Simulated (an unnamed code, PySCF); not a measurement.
# How long does CCSD(T) take for C5H6ClN?

C5H6ClN (SMILES Cn1ccc(Cl)c1) has 13 atoms, and is taken here as neutral and with spin multiplicity 1. A run at the CCSD(T)/def2-SVP level (132 basis functions) needed 18 s in the unnamed code, on 4 threads of an Arm Neoverse V1.

Neighbour distances: C–Cl 1.73 Å, C–N 1.37 to 1.45 Å, C–C 1.39 to 1.42 Å, C–H 1.09 to 1.10 Å. Single points, run with the unnamed code. Each one ran with 4 threads of an Arm Neoverse V1.

| Method | Basis | Energy (hartree) | Correlation energy (hartree) | HOMO–LUMO gap (eV) | Dipole (D) | Wall time | Notes |
| --- | --- | --- | --- | --- | --- | --- | --- |
| PBE0 | def2-SVPD (195 functions) | −708.33390 | – | 6.68 | 3.86 | 4.8 s | also forces |
| MP2 | def2-TZVPP (312 functions) | −708.06205 | −1.20483 | – | – | 7.2 s | 11 frozen orbitals |
| CCSD(T) | def2-SVP (132 functions) | −707.48246 | −1.05470 | – | – | 18 s | 11 frozen orbitals |

No ratio to PBE0/def2-SVPD is drawn for MP2/def2-TZVPP or CCSD(T)/def2-SVP, since the runs differ in settings.

Another geometry was used too. Neighbour distances: C–Cl 1.72 Å, C–N 1.36 to 1.44 Å, C–C 1.37 to 1.41 Å, C–H 1.07 to 1.09 Å. NMR calculation, run with PySCF 2.14.0 (with in-house routines). Settings: pcSseg-1 (156 functions); density fitting; continuum solvent, water; KT2. Result: mean C shielding 88.6 ppm, mean H shielding 26.42 ppm, HOMO–LUMO gap 5.10 eV.

Neighbour distances: C–Cl 1.72 Å, C–N 1.36 to 1.44 Å, C–C 1.37 to 1.41 Å, C–H 1.07 to 1.09 Å. Single point, computed with the unnamed code. Settings: def2-SVP (132 functions); no search from other starts. r²SCAN-D4 took 1.9 s on 4 threads of an Arm Neoverse V1. Result: energy −708.57848 hartree.

The CCSD(T)/def2-SVP run was launched with `dft run input.yaml --threads 4 --pin off --max-ram 7830MiB --events-out events.jsonl --progress --plain --runs-dir runs`.

Each time is the wall time of a single run on a host shared with other jobs, which makes it rough. The unnamed code was a development build of December 2026, and later builds may differ in speed. Unless noted, its times include a search for a lower state from other starts. The results hold for the settings shown, and need not be converged.
